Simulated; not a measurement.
# Timings for CH8ClPSi2: r²SCAN, CCSD(T) and more

CH8ClPSi2 (SMILES C[SiH](Cl)P[SiH3]) has 13 atoms, and is taken here as neutral and with spin multiplicity 1. A run at the CCSD(T)/def2-SVP level (126 basis functions) finished in 16 s, on 2 threads of an Intel Xeon at 2.7 GHz. Every run below took under a minute.

Neighbour distances include: Si–Cl 2.09 Å, Si–P 2.27 to 2.28 Å, Si–C 1.87 Å, P–H 1.43 Å. Single points, run with an electronic-structure code. Hardware for each run: 2 threads of an Intel Xeon at 2.7 GHz.
- PBE0 (def2-SVPD, 183 functions; also forces): 11 s; energy −1422.50709 hartree, HOMO–LUMO gap 7.18 eV, dipole 2.08 D
- MP2 (def2-TZVPP, 311 functions; 21 frozen orbitals): 17 s; energy −1421.54368 hartree, correlation energy −0.77533 hartree
- CCSD(T) (def2-SVP, 126 functions; 21 frozen orbitals): 16 s; energy −1420.93611 hartree, correlation energy −0.69699 hartree

No ratio to PBE0/def2-SVPD is drawn for MP2/def2-TZVPP or CCSD(T)/def2-SVP, since the runs differ in settings.

Another geometry was used too. Neighbour distances include: Si–Cl 2.02 Å, Si–P 2.24 Å, Si–C 1.91 Å, P–H 1.38 Å. Single point, computed with an electronic-structure code. Settings: def2-SVP (126 functions); no search from other starts. r²SCAN-D4 took 2.9 s on 2 threads of an Intel Xeon at 2.7 GHz. Result: energy −1422.93042 hartree.

The CCSD(T)/def2-SVP run was launched with `dft run input.yaml --threads 2 --pin off --max-ram 4350MiB --events-out events.jsonl --progress --plain --runs-dir runs`.

Each time is the wall time of a single run on a shared host, where other jobs can slow it. The times of the program are those of a development build of December 2026. Unless noted, its times include a search for a lower state from other starts. Results belong to these settings; their convergence is not shown here.
